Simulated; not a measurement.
# HBrCl at 6 levels of theory: results, times and hardware

HBrCl has 3 atoms, and is taken here with a charge of −1 and with spin multiplicity 1. A run at the CCSD(T)/def2-TZVPPD level (125 basis functions) needed 4.6 s, on 2 threads of an Arm Neoverse V1.

Neighbour distances: Cl–H 1.43 Å. No bond of normal length joins HCl and Br, which come within 1.89 Å. Single points, computed with an electronic-structure code. Settings: def2-TZVPPD (125 functions). Hardware for each run: 2 threads of an Arm Neoverse V1.

| Method | Energy (hartree) | Correlation energy (hartree) | HOMO–LUMO gap (eV) | Wall time | Notes |
| --- | --- | --- | --- | --- | --- |
| PBE-D4 | −3034.51686 | – | – | 1.5 s |  |
| r²SCAN-D4 | −3035.04519 | – | – | 2.8 s |  |
| B3LYP-D4 | −3035.14234 | – | – | 1.6 s |  |
| PBE0-D4 | −3034.64087 | – | 6.25 | 1.4 s |  |
| ωB97M-V | −3034.91551 | – | – | 4.5 s |  |
| CCSD(T) | −3033.14890 | −0.54613 | – | 4.6 s | 14 frozen orbitals |

At the same numerical settings on the same kind of machine, r²SCAN-D4 took about 1.8 times as long as PBE-D4, ωB97M-V about 2.9 times and CCSD(T) about 3.0 times.

The CCSD(T) run was launched with `dft run in.yaml --threads 2 --pin off --events-out ev --progress --plain --max-ram 5222MiB`.

Times are wall-clock times, each measured once on a host shared with other jobs, which makes it rough. The program was a development build of December 2026, and later builds may differ in speed. Unless noted, its times include a search for a lower state from other starts. Results belong to these settings; their convergence is not shown here.
